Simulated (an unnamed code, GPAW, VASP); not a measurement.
MgSe at 11 levels of theory: results, times and hardware

The system is a crystal of composition MgSe. A run at the G₀W₀@PBE level (2 atoms, 6×6×6 k mesh) needed 60 s in the unnamed code, on one NVIDIA H100 GPU and 2 threads of an AMD EPYC 7R13 (Zen 3).

Cell: 2 atoms, space group F-43m, edges of 4.205 Å, angles of 60°, 26.29 Å³ per atom. Single points, run with the unnamed code. Settings: a 6×6×6 k mesh; no spin polarisation.

Method      Basis        Gap (eV)  Pressure (GPa)  Wall time  Hardware                                            Notes
PBE         PAW, 420 eV  2.65      1.1             0.47 s     4 threads, Arm Neoverse V2                          also forces and stress
r²SCAN      PAW, 500 eV  3.33      0.0             2.3 s      2 threads, Arm Neoverse V1                          also forces and stress
HF          PAW, 420 eV  9.80      2.5             85 s       2 threads, Intel Xeon Platinum 8375C (Ice Lake)     also forces, stress and bands on a path
HSE06       PAW, 420 eV  3.62      0.2             63 s       2 threads, Intel Xeon Platinum 8375C (Ice Lake)     also forces, stress and bands on a path
PBE0        PAW, 420 eV  4.27      0.1             63 s       2 threads, Intel Xeon Platinum 8375C (Ice Lake)     also forces, stress and bands on a path
G₀W₀@HSE06  PAW, 420 eV  4.64      –               43 s       1 × NVIDIA H100 + 2 threads, AMD EPYC 7R13 (Zen 3)  288 empty bands; screening to 180 eV; contour deformation
G₀W₀@PBE    PAW, 420 eV  4.16      –               60 s       1 × NVIDIA H100 + 2 threads, AMD EPYC 7R13 (Zen 3)  559 empty bands; screening to 260 eV; contour deformation
G₀W₀@PBE0   PAW, 420 eV  4.85      –               46 s       1 × NVIDIA H100 + 2 threads, AMD EPYC 7R13 (Zen 3)  288 empty bands; screening to 180 eV; contour deformation

On like hardware and at like settings, PBE0 took about 0.74 times as long as HF. A ratio under one can come from fewer iterations or a quieter host. No ratio to HF is drawn for G₀W₀@HSE06, G₀W₀@PBE or G₀W₀@PBE0, since the runs differ in hardware and settings. The gap is 0.97 eV wider with HSE06 than with PBE. The 4.64 eV of G₀W₀@HSE06 is a quasiparticle gap; its starting point has 3.62 eV.

Starting cell: 2 atoms, space group F-43m, edges of 4.199 Å, angles of 60°, 26.17 Å³ per atom. Relaxations of cell and atoms, run with VASP 6.6.1. Settings: plane waves to 600 eV with PAW (Mg, Se); no spin polarisation. Hardware for each run: 1 MPI rank on an Intel Xeon 6975P-C (Granite Rapids).

Method        k mesh  Relaxed volume (Å³/atom)  Gap (eV)  Notes
r²SCAN+rVV10  8×8×8   25.96                     3.31
r²SCAN50      4×4×4   25.60                     6.24      PRECFOCK = Fast

The cell is the same as at the start just above. Single points, run with GPAW 26.7.0. Settings: no spin polarisation.

Method       Basis        k mesh  Gap (eV)  Pressure (GPa)  Hardware                         Notes
PBE          PAW, 800 eV  8×8×8   2.68      1.4             1 thread, Arm Neoverse V1        also stress
r²SCAN       PAW, 800 eV  8×8×8   3.36      0.3             1 thread, Intel Xeon at 2.7 GHz  also stress
G₀W₀@PBEsol  PAW, 650 eV  4×4×4   4.15      –               1 thread, Arm Neoverse V1        screening to 150 eV, extrapolated; plasmon pole

No ratio to PBE is drawn for r²SCAN or G₀W₀@PBEsol, since the runs differ in hardware or settings. From PBE to r²SCAN the gap goes from 2.68 to 3.36 eV. The 4.15 eV of G₀W₀@PBEsol is a quasiparticle gap; its starting point has 2.52 eV.

The G₀W₀@PBEsol run was launched with:
    OMP_NUM_THREADS=1 python run.py

Each time is the wall time of a single run on a shared host, where other jobs can slow it. Other jobs may have used the GPU too. The times of the unnamed code are those of a development build of December 2026. Gaps are read on the k mesh, which can miss the band edges. Results belong to these settings; their convergence is not shown here.
